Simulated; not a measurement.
# How long does CCSD(T) take for C3H13AlHfO4?

C3H13AlHfO4 has 22 atoms, and is taken here as neutral and with spin multiplicity 1. A run at the CCSD(T)/def2-SVP level (201 basis functions) finished in 88 s, on 8 threads of an Intel Xeon Platinum 8559C (Emerald Rapids). Every run below took under five minutes.

Neighbour distances include: Hf–O 1.92 to 1.99 Å, Al–O 1.88 Å, Al–C 1.96 to 2.14 Å, Al–H 1.81 Å. The geometry comes from a search for a transition state. Single points, computed with an electronic-structure code. Settings: core potential. Hardware for each run: 8 threads of an Intel Xeon Platinum 8559C (Emerald Rapids).

| Method | Basis | Energy (hartree) | Dipole (D) | Wall time | Notes |
| --- | --- | --- | --- | --- | --- |
| LDA | def2-TZVPP | −709.51507 | 3.16 | 3.2 s | also forces |
| PBE-D4 | def2-TZVPP | −713.39233 | 3.20 | 4.5 s | also forces |
| B97M-V | def2-TZVPP | −713.84601 | 3.33 | 11 s | also forces |
| r²SCAN-D4 | def2-TZVPP | −713.77368 | 3.26 | 5.8 s | also forces |
| B3LYP-D4 | def2-TZVPP | −714.06944 | 3.31 | 7.9 s | also forces |
| PBE0-D4 | def2-TZVPP | −713.39734 | 3.27 | 9.8 s | also forces |
| ωB97M-V | def2-TZVPP | −713.72485 | 3.42 | 16 s | also forces |
| B2PLYP | def2-TZVPP | −713.46029 | – | 11 s |  |
| MP2 | def2-TZVPP | −712.44732 | – | 9.9 s |  |
| CCSD(T) | def2-SVP (201 functions) | −711.51114 | – | 88 s |  |

At the same numerical settings on the same kind of machine, r²SCAN-D4/def2-TZVPP took about 1.3 times as long as PBE-D4/def2-TZVPP, and ωB97M-V/def2-TZVPP about 3.4 times. No ratio to PBE-D4/def2-TZVPP is drawn for B2PLYP/def2-TZVPP, MP2/def2-TZVPP or CCSD(T)/def2-SVP, since the runs differ in settings.

The CCSD(T)/def2-SVP run was launched with `dft run input.yaml --threads 8 --pin off --max-ram 24576MiB --backend cpu --events-out ev --progress --plain --runs-dir out`.

Times are wall-clock times, each measured once on a host shared with other jobs, which makes it rough. The times of the program are those of a development build of December 2026. Unless noted, its times include a search for a lower state from other starts. The results hold for the settings shown, and need not be converged.
